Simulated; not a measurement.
# Timings for Al2NH6: PBE, CCSD(T) and more

Al2NH6 has 9 atoms, and is taken here with a charge of +1 and with spin multiplicity 1. A run at the CCSD(T)/def2-TZVPP level (199 basis functions) finished in 9.5 s, on 2 threads of an AMD EPYC 9R45 (Zen 5).

Neighbour distances: Al–N 1.73 Å, Al–H 1.55 to 1.72 Å, N–H 1.01 Å. Single points, computed with an electronic-structure code. Settings: def2-TZVPP (199 functions). Hardware for each run: 2 threads of an AMD EPYC 9R45 (Zen 5).
- PBE-D4: 0.75 s; energy −542.65367 hartree
- r²SCAN-D4: 1.4 s; energy −542.91615 hartree
- B3LYP-D4: 1.0 s; energy −543.07018 hartree
- PBE0-D4: 1.0 s; energy −542.70696 hartree, HOMO–LUMO gap 5.55 eV
- ωB97M-V: 2.7 s; energy −542.93511 hartree
- CCSD(T) (11 frozen orbitals): 9.5 s; energy −542.02339 hartree, correlation energy −0.42555 hartree

At the same numerical settings on the same kind of machine, ωB97M-V took about 1.9 times as long as r²SCAN-D4, and CCSD(T) about 6.8 times.

The CCSD(T) run was launched with `dft run in.yaml --threads 2 --pin off --events-out ev --progress --plain --max-ram 4352MiB`.

Times are wall-clock times, each measured once on a host shared with other jobs, which makes it rough. The times of the program are those of a development build of December 2026. Unless noted, its times include a search for a lower state from other starts. Results belong to these settings; their convergence is not shown here.
